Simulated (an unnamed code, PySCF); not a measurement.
# How long does PBE0 take for C4H6O3Si?

C4H6O3Si (SMILES O=C1OC=CC1O[SiH3]) has 14 atoms, and is taken here as neutral and with spin multiplicity 1. A TDDFT calculation at the PBE0/def2-SVPD level (221 basis functions) finished in 40 s in PySCF, on 1 thread of an Arm Neoverse V1.

Neighbour distances include: Si–O 1.64 Å, C–O 1.19 to 1.38 Å, C–C 1.33 to 1.53 Å, Si–H 1.46 Å. TDDFT calculations with polarisability, run with PySCF 2.14.0 (with in-house routines). Settings: density fitting. Each run used 1 thread of an Arm Neoverse V1.
- OPBE (cc-pVDZ, 146 functions; 6 singlets and 2 triplets; Tamm–Dancoff; continuum solvent, methanol): 20 s; lowest singlet excitation 4.65 eV, HOMO–LUMO gap 4.24 eV
- PBE0 (def2-SVPD, 221 functions; 6 singlets and 2 triplets): 40 s; lowest singlet excitation 5.06 eV, HOMO–LUMO gap 6.43 eV

No cost ratio is given, since the runs differ in settings.

Neighbour distances include: Si–O 1.64 Å, C–O 1.19 to 1.38 Å, C–C 1.33 to 1.53 Å, Si–H 1.46 Å. Single point, computed with the unnamed code. Settings: def2-SVP (146 functions); no search from other starts. r²SCAN-D4 result: energy −670.58851 hartree.

The r²SCAN-D4/def2-SVP run was launched with `dft run input.yaml --threads 4 --pin off --max-ram 7830MiB --events-out events.jsonl --progress --plain --runs-dir runs`.

Each time is the wall time of a single run on a shared host, where other jobs can slow it. The unnamed code was a development build of December 2026. The results hold for the settings shown, and need not be converged.
